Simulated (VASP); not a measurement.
# What LDA and r²SCAN cost for ErCuGe

The system is a crystal of composition ErCuGe. A run at the r²SCAN level (3 atoms, 7×7×7 k mesh) needed 38 min in VASP, with 1 MPI rank on an Intel Xeon.

Cell: 3 atoms, space group P-6m2, edges of 4.215, 4.215 and 3.669 Å, angles of 90°, 90° and 120°, 18.82 Å³ per atom. Single points with forces, stress and populations, run with VASP 6.6.1. Settings: a 7×7×7 k mesh; spin-polarised. Each run used 1 MPI rank on an Intel Xeon.
- LDA (plane waves to 600 eV with PAW (Cu, Er, Ge_d)): 4.8 min; no gap, pressure −4.6 GPa, net moment 2.51 μB
- PBEsol (plane waves to 600 eV with PAW (Cu, Er, Ge_d)): 4.4 min; no gap, pressure −0.7 GPa, net moment 2.62 μB
- r²SCAN (plane waves to 800 eV with PAW (Cu, Er, Ge_d)): 38 min; no gap, pressure −1.2 GPa, net moment 2.93 μB

No ratio to LDA is drawn for r²SCAN, since the runs differ in settings. The time of r²SCAN includes a first step with PBE, which took 8.4 min.

Each step of the r²SCAN run was launched with `mpirun -np 1 vasp_std > vasp.out`.

Times are wall-clock times, each measured once on a host shared with other jobs, which makes it rough. Some runs may not have reached the lowest state. The results hold for the settings shown, and need not be converged.
